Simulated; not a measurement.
Pb4S4: results and run times by method

Pb4S4 has 8 atoms, and is taken here as neutral and with spin multiplicity 3, which need not be its ground state. A run at the PBE0-D4/def2-SVP level (176 basis functions) finished in 11 s, on 4 threads of an AMD EPYC 9R45 (Zen 5).

Neighbour distances: Pb–S 2.71 Å. Single points, computed with an electronic-structure code. Settings: def2-SVP (176 functions); unrestricted; no search from other starts; core potential. Each run used 4 threads of an AMD EPYC 9R45 (Zen 5).

Method     Energy (hartree)  Wall time  Notes
PBE-D4     −2363.54854       7.5 s      started from an earlier run
r²SCAN-D4  −2364.33310       18 s       started from an earlier run
PBE0-D4    −2363.52768       11 s

No ratio to PBE-D4 is drawn for r²SCAN-D4 or PBE0-D4, because of different settings or a start from an earlier run.

The PBE0-D4 run was launched with:
    dft run in.yaml --threads 4 --pin off --events-out ev --progress --plain --max-ram 4787MiB

Each time is the wall time of a single run on a host shared with other jobs, which makes it rough. The program was a development build of December 2026, and later builds may differ in speed. Results belong to these settings; their convergence is not shown here.
